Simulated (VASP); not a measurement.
# Timings for Li2BaMgP2O8: PBE, r²SCAN and more

The system is a crystal of composition Li2BaMgP2O8. A run at the r²SCAN level (14 atoms, 5×5×3 k mesh) finished in 18 min in VASP, with 1 MPI rank on an AMD EPYC 7R43 (Zen 3).

Cell: 14 atoms, space group P-3, edges of 5.101, 5.101 and 7.196 Å, angles of 90°, 90° and 120°, 11.58 Å³ per atom. Single points with forces, stress and field gradients, computed with VASP 6.6.1. Settings: a 5×5×3 k mesh; no spin polarisation. Each run used 1 MPI rank on an AMD EPYC 7R43 (Zen 3).

| Method | Basis | Gap (eV) | Pressure (GPa) | Largest force (eV/Å) | Wall time |
| --- | --- | --- | --- | --- | --- |
| LDA | PAW (Ba_sv, Li_sv, Mg, O, P), 650 eV | 5.48 | −9.1 | 0.495 | 2.5 min |
| PBE | PAW (Ba_sv, Li_sv, Mg, O, P), 520 eV | 5.65 | – | 0.063 | 4.2 min |
| r²SCAN | PAW (Ba_sv, Li_sv, Mg, O, P), 520 eV | 6.42 | – | 0.556 | 18 min |

At the same numerical settings on the same kind of machine, r²SCAN took about 4.4 times as long as PBE. The gap is 0.77 eV wider with r²SCAN than with PBE. The time of r²SCAN includes a first step with PBE, which took 3.3 min.

Each step of the r²SCAN run was launched with `mpirun -np 1 vasp_std > vasp.out`.

Times are wall-clock times, each measured once on a host shared with other jobs, which makes it rough. Gaps are read on the k mesh, which can miss the band edges. The results hold for the settings shown, and need not be converged.
